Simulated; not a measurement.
# Timings for BSiH3Te: PBE, CCSD(T) and more

BSiH3Te (SMILES [SiH2]=B[TeH]) has 6 atoms, and is taken here as neutral and with spin multiplicity 1. A run at the CCSD(T)/def2-TZVPP level (165 basis functions) needed 48 s, on 2 threads of an Arm Neoverse V1. Every run below took under a minute.

Neighbour distances: B–Te 2.04 Å, B–Si 1.82 Å, Te–H 1.67 Å, Si–H 1.48 Å. Single points, run with an electronic-structure code. Settings: def2-TZVPP (165 functions); core potential. Each run used 2 threads of an Arm Neoverse V1.

| Method | Energy (hartree) | Correlation energy (hartree) | HOMO–LUMO gap (eV) | Wall time | Notes |
| --- | --- | --- | --- | --- | --- |
| PBE-D4 | −583.90870 | – | – | 2.1 s |  |
| r²SCAN-D4 | −584.16263 | – | – | 4.1 s |  |
| B3LYP-D4 | −584.22757 | – | – | 3.3 s |  |
| PBE0-D4 | −583.95551 | – | 3.46 | 3.1 s |  |
| ωB97M-V | −584.02686 | – | – | 9.5 s |  |
| CCSD(T) | −583.00351 | −0.71388 | – | 48 s | 10 frozen orbitals |

On like hardware and at like settings, r²SCAN-D4 took about 1.9 times as long as PBE-D4, ωB97M-V about 4.5 times and CCSD(T) about 23 times.

The CCSD(T) run was launched with `dft run in.yaml --threads 2 --pin off --events-out ev --progress --plain --max-ram 4352MiB`.

Each time is the wall time of a single run on a host shared with other jobs, which makes it rough. The program was a development build of December 2026, and later builds may differ in speed. Unless noted, its times include a search for a lower state from other starts. The results hold for the settings shown, and need not be converged.
